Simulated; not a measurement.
# Timings for InSi47C48: PBE, HSE06 and more

The system is a supercell of composition InSi47C48 with a charge of −1 per cell. A run at the HSE06 level (96 atoms, 1×1×1 shifted k mesh) finished in 43 s, on one NVIDIA H100 GPU and 4 threads of an AMD EPYC 7R13 (Zen 3), building on an earlier run.

Cell: 96 atoms, edges of 10.718, 10.718 and 10.129 Å, angles of 90°, 90° and 120°, 10.50 Å³ per atom. Single points with forces, run with an electronic-structure code. Settings: no spin polarisation. Hardware for each run: one NVIDIA H100 GPU and 4 threads of an AMD EPYC 7R13 (Zen 3).

| Method | Basis | k mesh | Gap (eV) | Largest force (eV/Å) | Wall time | Notes |
| --- | --- | --- | --- | --- | --- | --- |
| PBE | PAW, 420 eV | 2×2×2 shifted | 2.54 | 0.045 | 17 s | started from an earlier run; also populations and analysis of states |
| r²SCAN | PAW, 500 eV | 1×1×1 shifted | 3.18 | 0.074 | 12 s |  |
| HSE06 | PAW, 420 eV | 1×1×1 shifted | 3.75 | 0.085 | 43 s | started from an earlier run; also populations and analysis of states |

No ratio to PBE is drawn for r²SCAN or HSE06, since the runs differ in settings.

Times are wall-clock times, each measured once on a host shared with other jobs, which makes it rough. Other jobs may have used the GPU too. The program was a development build of December 2026, and later builds may differ in speed. Gaps lie between the cell's highest filled and lowest empty level on the k mesh. The results hold for the settings shown, and need not be converged.
